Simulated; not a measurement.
# What PBEsol and r²SCAN cost for BaCaI4

The system is a crystal of composition BaCaI4. A relaxation of cell and atoms at the r²SCAN+rVV10 level (12 atoms, 4×4×4 k mesh) finished in 3.7 min, on 4 threads of an Arm Neoverse V2.

Starting cell: 12 atoms, space group Imma, edges of 8.845 Å, angles of 109.7°, 105.8° and 113°, 44.22 Å³ per atom. Relaxation of cell and atoms, computed with an electronic-structure code. Settings: plane waves to 500 eV with PAW; a 4×4×4 k mesh; no spin polarisation. r²SCAN+rVV10 took 3.7 min on 4 threads of an Arm Neoverse V2. Result: relaxed volume 45.33 Å³/atom, gap 4.04 eV.

Starting cell: 12 atoms, space group Imma, edges of 9.252 Å, angles of 114.8°, 106.6° and 107.2°, 50.48 Å³ per atom. Relaxation of cell and atoms, run with an electronic-structure code. Settings: plane waves to 420 eV with PAW; a 4×4×4 k mesh; no spin polarisation. PBEsol took 3.7 min on 4 threads of an Arm Neoverse V2. Result: relaxed volume 44.22 Å³/atom, gap 3.47 eV.

The r²SCAN+rVV10 run was launched with `dft run input.yaml --threads 4 --pin off --max-ram 4608MiB --backend cpu --events-out ev --progress --plain --runs-dir out`.

Times are wall-clock times, each measured once on a shared host, where other jobs can slow it. The times of the program are those of a development build of December 2026. Gaps are read on the k mesh, which can miss the band edges. The results hold for the settings shown, and need not be converged.
